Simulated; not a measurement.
# The cost of calculations on CAlOZn

CAlOZn (SMILES [C]1[O][Zn][Al]1) has 4 atoms, and is taken here as neutral and with spin multiplicity 2. A run at the r²SCAN-D4/def2-SVP level (77 basis functions) finished in 8.7 s, on 1 thread of an Arm Neoverse V1. Every run below took under a minute.

Neighbour distances: Zn–Al 2.56 Å, Zn–O 2.23 Å, Al–C 1.94 Å, C–O 1.23 Å. Single points, computed with an electronic-structure code. Settings: unrestricted. Hardware for each run: 1 thread of an Arm Neoverse V1.

| Method | Basis | Energy (hartree) | Wall time | Notes |
| --- | --- | --- | --- | --- |
| r²SCAN-D4 | def2-SVP (77 functions) | −2134.52988 | 8.7 s | no search from other starts |
| HF | STO-3G (37 functions) | −2107.62390 | 18 s |  |

No cost ratio is given, since the runs differ in settings. ⟨S²⟩ of the unrestricted determinant reaches 2.88, against 0.75 for a pure spin state.

The r²SCAN-D4/def2-SVP run was launched with `dft run input.yaml --threads 1 --pin off --max-ram 2610MiB --events-out events.jsonl --progress --plain --runs-dir runs`.

Each time is the wall time of a single run on a host shared with other jobs, which makes it rough. The program was a development build of December 2026, and later builds may differ in speed. Unless noted, its times include a search for a lower state from other starts. The results hold for the settings shown, and need not be converged.
